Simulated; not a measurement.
# What r²SCAN and CCSD(T) cost for Si2H4OBrCl

Si2H4OBrCl (SMILES Cl[SiH2]O[SiH2]Br) has 9 atoms, and is taken here as neutral and with spin multiplicity 1. A run at the CCSD(T)/def2-SVP level (120 basis functions) needed 8.1 s, on 2 threads of an Intel Xeon 6975P-C (Granite Rapids). Every run below took under ten seconds.

Neighbour distances: Si–Br 2.24 Å, Si–Cl 2.07 Å, Si–O 1.64 Å, Si–H 1.48 Å. Single points, run with an electronic-structure code. Hardware for each run: 2 threads of an Intel Xeon 6975P-C (Granite Rapids).

| Method | Basis | Energy (hartree) | Correlation energy (hartree) | HOMO–LUMO gap (eV) | Dipole (D) | Wall time | Notes |
| --- | --- | --- | --- | --- | --- | --- | --- |
| PBE0 | def2-SVPD (171 functions) | −3689.69305 | – | 8.29 | 1.39 | 4.2 s | also forces |
| MP2 | def2-TZVPP (261 functions) | −3688.18952 | −0.93393 | – | – | 5.4 s | 25 frozen orbitals |
| CCSD(T) | def2-SVP (120 functions) | −3687.25989 | −0.79321 | – | – | 8.1 s | 25 frozen orbitals |

No ratio to PBE0/def2-SVPD is drawn for MP2/def2-TZVPP or CCSD(T)/def2-SVP, since the runs differ in settings.

Another geometry was used too. Neighbour distances: Si–Br 2.20 Å, Si–Cl 2.00 Å, Si–O 1.61 to 1.62 Å, Si–H 1.45 Å. Single point, run with an electronic-structure code. Settings: def2-SVP (120 functions); no search from other starts. r²SCAN-D4 took 1.2 s on 2 threads of an Intel Xeon 6975P-C (Granite Rapids). Result: energy −3690.31850 hartree, HOMO–LUMO gap 7.19 eV.

The CCSD(T)/def2-SVP run was launched with `dft run input.yaml --threads 2 --pin off --max-ram 4350MiB --events-out events.jsonl --progress --plain --runs-dir runs`.

Times are wall-clock times, each measured once on a shared host, where other jobs can slow it. The times of the program are those of a development build of December 2026. Unless noted, its times include a search for a lower state from other starts. The results hold for the settings shown, and need not be converged.
